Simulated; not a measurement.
The cost of calculations on CH8AlGaOSi

CH8AlGaOSi has 13 atoms, and is taken here with a charge of +1 and with spin multiplicity 2. A run at the CCSD(T)/def2-TZVPP level (306 basis functions) needed 17 s, on one NVIDIA H100 GPU and 2 threads of an AMD EPYC 7R13 (Zen 3). Every run below took under a minute.

Neighbour distances include: Ga–Si 2.42 Å, Si–O 1.63 Å, Al–O 1.69 Å, Al–C 1.94 Å. Single points, computed with an electronic-structure code. Settings: unrestricted. Hardware for each run: one NVIDIA H100 GPU and 2 threads of an AMD EPYC 7R13 (Zen 3).

Method     Basis                       Energy (hartree)  Correlation energy (hartree)  Wall time  Notes
PBE-D4     def2-TZVPP (306 functions)  −2574.02729       –                             6.5 s
r²SCAN-D4  def2-TZVPP (306 functions)  −2574.61901       –                             6.5 s
B3LYP-D4   def2-TZVPP (306 functions)  −2574.85998       –                             4.4 s
PBE0-D4    def2-TZVPP (306 functions)  −2574.11709       –                             4.5 s
ωB97M-V    def2-TZVPP (306 functions)  −2574.52834       –                             6.0 s
B2PLYP     def2-TZVPP (306 functions)  −2574.04142       –                             5.5 s      21 frozen orbitals
MP2        def2-QZVPP (583 functions)  −2572.50859       −1.10791                      11 s       21 frozen orbitals
CCSD(T)    def2-TZVPP (306 functions)  −2572.23706       −0.90042                      17 s       21 frozen orbitals

No ratio to PBE-D4/def2-TZVPP is drawn for the higher levels, because of different settings or searches for a lower state.

The CCSD(T)/def2-TZVPP run was launched with:
    dft run in.yaml --threads 2 --pin off --events-out ev --progress --plain --max-ram 22528MiB --backend cuda --devices 0, --max-vram 18GiB

Times are wall-clock times, each measured once on a shared host, where other jobs can slow it. Other jobs may have used the GPU too. The times of the program are those of a development build of December 2026. Unless noted, its times include a search for a lower state from other starts. Results belong to these settings; their convergence is not shown here.
